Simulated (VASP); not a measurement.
# KSi2HO5: results and run times by method

The system is a periodic cell of composition KSi2HO5. A run at the r²SCAN level (36 atoms, 2×5×3 k mesh) finished in 7.2 min in VASP, on one NVIDIA H100 GPU and 4 MPI ranks on an AMD EPYC 7R13 (Zen 3).

Cell: 36 atoms, space group Pna2_1, edges of 12.650, 4.873 and 8.337 Å, angles of 90°, 14.28 Å³ per atom. Single points with forces, stress and field gradients, computed with VASP 6.6.1. Settings: a 2×5×3 k mesh; no spin polarisation. Each run used one NVIDIA H100 GPU and 4 MPI ranks on an AMD EPYC 7R13 (Zen 3).
- PBEsol (plane waves to 520 eV with PAW (H, K_sv, O, Si)): 2.8 min; gap 4.81 eV, pressure −1.9 GPa, largest force 0.217 eV/Å
- r²SCAN (plane waves to 580 eV with PAW (H, K_sv, O, Si)): 7.2 min; gap 5.45 eV, pressure −4.0 GPa, largest force 0.512 eV/Å

No cost ratio is given, since the runs differ in settings. The time of r²SCAN includes a first step with PBE, which took 3.5 min. A busy host probably lengthened the run of r²SCAN.

Each step of the r²SCAN run was launched with `mpirun -np 4 vasp_std > vasp.out`.

Times are wall-clock times, each measured once on a shared host, where other jobs can slow it. Other jobs may have used the GPU too. Gaps are read on the k mesh, which can miss the band edges. The results hold for the settings shown, and need not be converged.
